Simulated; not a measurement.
C3H7ClSi at 8 levels of theory: results, times and hardware

C3H7ClSi (SMILES [SiH3]C1CC1Cl) has 12 atoms, and is taken here as neutral and with spin multiplicity 1. A run at the CCSD(T)/def2-TZVPP level (275 basis functions) finished in 1.7 min, on 4 threads of an Intel Xeon Platinum 8488C (Sapphire Rapids).

Neighbour distances include: C–Cl 1.75 Å, Si–C 1.86 Å, C–C 1.48 to 1.51 Å, Si–H 1.49 Å. Single points, run with an electronic-structure code. Hardware for each run: 4 threads of an Intel Xeon Platinum 8488C (Sapphire Rapids).

Method     Basis                       Energy (hartree)  Correlation energy (hartree)  HOMO–LUMO gap (eV)  Dipole (D)  Wall time  Notes
PBE-D4     def2-TZVPP (275 functions)  −867.75819        –                             6.01                1.24        2.1 s      also forces
r²SCAN-D4  def2-TZVPP (275 functions)  −868.12447        –                             6.57                1.35        3.5 s      also forces
B3LYP-D4   def2-TZVPP (275 functions)  −868.30992        –                             7.88                1.32        4.1 s      also forces
PBE0-D4    def2-TZVPP (275 functions)  −867.84392        –                             8.36                –           2.6 s
ωB97X-V    def2-TZVPP (275 functions)  −868.11084        –                             12.71               –           6.0 s
B2PLYP     def2-TZVPP (275 functions)  −867.88717        –                             –                   –           4.5 s      13 frozen orbitals
MP2        def2-QZVPP (521 functions)  −867.04704        −0.88008                      –                   –           21 s       13 frozen orbitals
CCSD(T)    def2-TZVPP (275 functions)  −867.05438        −0.91453                      –                   –           1.7 min    13 frozen orbitals

On like hardware and at like settings, r²SCAN-D4/def2-TZVPP took about 1.7 times as long as PBE-D4/def2-TZVPP, and B3LYP-D4/def2-TZVPP about 2.0 times. No ratio to PBE-D4/def2-TZVPP is drawn for the other higher levels, since the runs differ in settings.

The CCSD(T)/def2-TZVPP run was launched with:
    dft run in.yaml --threads 4 --pin off --events-out ev --progress --plain --max-ram 10444MiB

Each time is the wall time of a single run on a shared host, where other jobs can slow it. The times of the program are those of a development build of December 2026. Unless noted, its times include a search for a lower state from other starts. The results hold for the settings shown, and need not be converged.
